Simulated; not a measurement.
# Ti14WSi32 at 3 levels of theory: results, times and hardware

The system is a supercell of composition Ti14WSi32. A run at the r²SCAN level (47 atoms, 2×2×2 k mesh) needed 4.8 s, on one NVIDIA H100 GPU and 2 threads of an AMD EPYC 7R13 (Zen 3).

Cell: 47 atoms, edges of 9.568, 9.568 and 9.814 Å, angles of 104.3°, 104.3° and 119.7°, 14.48 Å³ per atom. Single points with forces, computed with an electronic-structure code. Settings: a 2×2×2 k mesh; no spin polarisation. Each one ran with one NVIDIA H100 GPU and 2 threads of an AMD EPYC 7R13 (Zen 3).

| Method | Basis | Gap (eV) | Largest force (eV/Å) | Wall time |
| --- | --- | --- | --- | --- |
| LDA | PAW (an earlier set), 420 eV | none | 0.135 | 3.4 s |
| PBEsol | PAW (an earlier set), 420 eV | none | 0.070 | 4.2 s |
| r²SCAN | PAW (an earlier set), 500 eV | none | 0.102 | 4.8 s |

No ratio to LDA is drawn for r²SCAN, since the runs differ in settings.

Each time is the wall time of a single run on a host shared with other jobs, which makes it rough. Other jobs may have used the GPU too. The times of the program are those of a development build of December 2026. The results hold for the settings shown, and need not be converged.
